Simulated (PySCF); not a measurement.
# How long does PBE0 take for C4H11PSi?

C4H11PSi (SMILES C=CC[SiH](C)P) has 17 atoms, and is taken here as neutral and with spin multiplicity 1. An NMR calculation at the PBE0/pcSseg-1 level (171 basis functions) needed 20 s in PySCF, on 1 thread of an Arm Neoverse V1. Every run below took under a minute.

Neighbour distances include: Si–P 2.25 Å, Si–C 1.90 to 1.92 Å, C–C 1.32 to 1.49 Å, P–H 1.38 to 1.39 Å. NMR calculations, computed with PySCF 2.14.0 (with in-house routines). Settings: density fitting. Each run used 1 thread of an Arm Neoverse V1.
- B3LYP (cc-pVDZ, 147 functions): 15 s; mean C shielding 128.3 ppm, mean H shielding 29.41 ppm, HOMO–LUMO gap 6.98 eV
- PBE0 (pcSseg-1, 171 functions; also field gradients): 20 s; mean C shielding 115.7 ppm, mean H shielding 29.18 ppm, HOMO–LUMO gap 7.34 eV

No ratio is drawn from the two times, since the runs differ in settings.

Each time is the wall time of a single run on a shared host, where other jobs can slow it. The results hold for the settings shown, and need not be converged.
